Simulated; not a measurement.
# How long does CCSD(T) take for BSiNH?

BSiNH has 4 atoms, and is taken here with a charge of +1 and with spin multiplicity 5, which need not be its ground state. A run at the CCSD(T)/def2-QZVPP level (214 basis functions) needed 52 s, on 4 threads of an Intel Xeon Platinum 8488C (Sapphire Rapids).

Neighbour distances: Si–N 1.78 Å, B–Si 2.06 Å, B–N 1.34 Å, B–H 1.18 Å. Single points, run with an electronic-structure code. Settings: unrestricted.

| Method | Basis | Energy (hartree) | Correlation energy (hartree) | Wall time | Hardware | Notes |
| --- | --- | --- | --- | --- | --- | --- |
| LDA | cc-pVDZ (51 functions) | −367.20118 | – | 2.2 s | 1 thread, Arm Neoverse V2 |  |
| PBE | cc-pVDZ (51 functions) | −368.85947 | – | 3.7 s | 1 thread, Arm Neoverse V2 |  |
| B97M-V | cc-pVDZ (51 functions) | −369.04345 | – | 10 s | 1 thread, Arm Neoverse V2 |  |
| r²SCAN | cc-pVDZ (51 functions) | −369.04848 | – | 7.5 s | 1 thread, Arm Neoverse V2 | also forces |
| HF | cc-pVDZ (51 functions) | −368.16835 | – | 0.72 s | 1 thread, Arm Neoverse V2 |  |
| B3LYP | cc-pVDZ (51 functions) | −369.12978 | – | 3.3 s | 1 thread, Arm Neoverse V2 |  |
| PBE0 | cc-pVDZ (51 functions) | −368.89682 | – | 4.2 s | 1 thread, Arm Neoverse V2 | also forces |
| ωB97M-V | cc-pVDZ (51 functions) | −369.06152 | – | 8.0 s | 1 thread, Arm Neoverse V2 | also forces |
| B2PLYP | cc-pVDZ (51 functions) | −368.90700 | – | 2.9 s | 1 thread, Arm Neoverse V2 | 7 frozen orbitals |
| RPA@PBE | cc-pVDZ (51 functions) | −368.56308 | −0.42161 | 6.0 s | 1 thread, Arm Neoverse V2 | 7 frozen orbitals |
| CCSD(T) | cc-pVDZ (51 functions) | −368.42997 | −0.26162 | 7.0 s | 1 thread, Arm Neoverse V2 | 7 frozen orbitals; also forces |
| CCSD(T) | def2-TZVPP (118 functions) | −368.52346 | −0.31962 | 14 s | 1 × NVIDIA H100 + 2 threads, AMD EPYC 7R13 (Zen 3) | 7 frozen orbitals |
| CCSD(T) | def2-QZVPP (214 functions) | −368.55505 | −0.33889 | 52 s | 4 threads, Intel Xeon Platinum 8488C (Sapphire Rapids) | 7 frozen orbitals |
| CCSDT(Q) | cc-pVDZ (51 functions) | −368.43211 | −0.26377 | 42 s | 1 thread, Arm Neoverse V2 | 7 frozen orbitals |

No ratio to PBE/cc-pVDZ is drawn for the higher levels, because of different hardware or settings or searches for a lower state. CCSDT(Q)/cc-pVDZ lies 2.14 millihartree below CCSD(T)/cc-pVDZ.

The CCSD(T)/def2-QZVPP run was launched with `dft run in.yaml --threads 4 --pin off --events-out ev --progress --plain --max-ram 9574MiB`.

Times are wall-clock times, each measured once on a shared host, where other jobs can slow it. Other jobs may have used the GPU too. The times of the program are those of a development build of December 2026. Unless noted, its times include a search for a lower state from other starts. Results belong to these settings; their convergence is not shown here.
